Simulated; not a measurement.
CH6FNOSi at 2 levels of theory: results, times and hardware

CH6FNOSi (SMILES C[Si](N)(O)F) has 11 atoms, and is taken here as neutral and with spin multiplicity 3, which need not be its ground state. A run at the PBE0/def2-TZVPD level (251 basis functions) finished in 50 s, on 2 threads of an AMD EPYC (Zen 3).

Neighbour distances include: Si–F 1.63 Å, Si–O 1.66 Å, Si–N 1.72 Å, Si–C 1.86 Å. Single point, run with an electronic-structure code. Settings: def2-TZVPD (251 functions); unrestricted. PBE0 took 50 s on 2 threads of an AMD EPYC (Zen 3). Result: energy −560.69425 hartree.

Another geometry was used too. Neighbour distances include: Si–F 1.62 Å, Si–O 1.62 Å, Si–N 1.72 Å, Si–C 1.89 Å. Single point, computed with an electronic-structure code. Settings: def2-SVP (104 functions); unrestricted; no search from other starts. r²SCAN-D4 took 10 s on 2 threads of an AMD EPYC (Zen 3). Result: energy −560.46873 hartree.

The PBE0/def2-TZVPD run was launched with:
    dft run input.yaml --threads 2 --pin off --max-ram 4350MiB --events-out events.jsonl --progress --plain --runs-dir runs

Times are wall-clock times, each measured once on a shared host, where other jobs can slow it. The program was a development build of December 2026, and later builds may differ in speed. Unless noted, its times include a search for a lower state from other starts. Results belong to these settings; their convergence is not shown here.
